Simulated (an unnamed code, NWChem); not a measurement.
# InSiH5O2 at 2 levels of theory: results, times and hardware

InSiH5O2 has 9 atoms, and is taken here as neutral and with spin multiplicity 1. A geometry optimisation at the PBE0-D4/def2-SVP level (97 basis functions) needed 38 s in the unnamed code, on 2 threads of an Arm Neoverse V2.

Neighbour distances at the start include: In–O 1.93 to 1.95 Å, Si–O 1.61 Å, In–H 1.67 Å, Si–H 1.46 to 1.48 Å. Geometry optimisation, computed with the unnamed code. Settings: def2-SVP (97 functions); core potential. PBE0-D4 took 38 s on 2 threads of an Arm Neoverse V2. Result: energy −632.62443 hartree, dipole 1.27 D.

The geometry is the same as at the start above. Single point with forces, run with NWChem 7.3.0. Settings: cc-pVDZ/cc-pVDZ-PP (94 functions); core potential; M06-L. Result: energy −633.24204 hartree, HOMO–LUMO gap 5.44 eV, dipole 0.51 D.

The PBE0-D4/def2-SVP run was launched with `dft run input.yaml --threads 2 --pin off --max-ram 3072MiB --backend cpu --events-out ev --progress --plain --runs-dir out`.

Each time is the wall time of a single run on a shared host, where other jobs can slow it. The times of the unnamed code are those of a development build of December 2026. Unless noted, its times include a search for a lower state from other starts. Results belong to these settings; their convergence is not shown here.
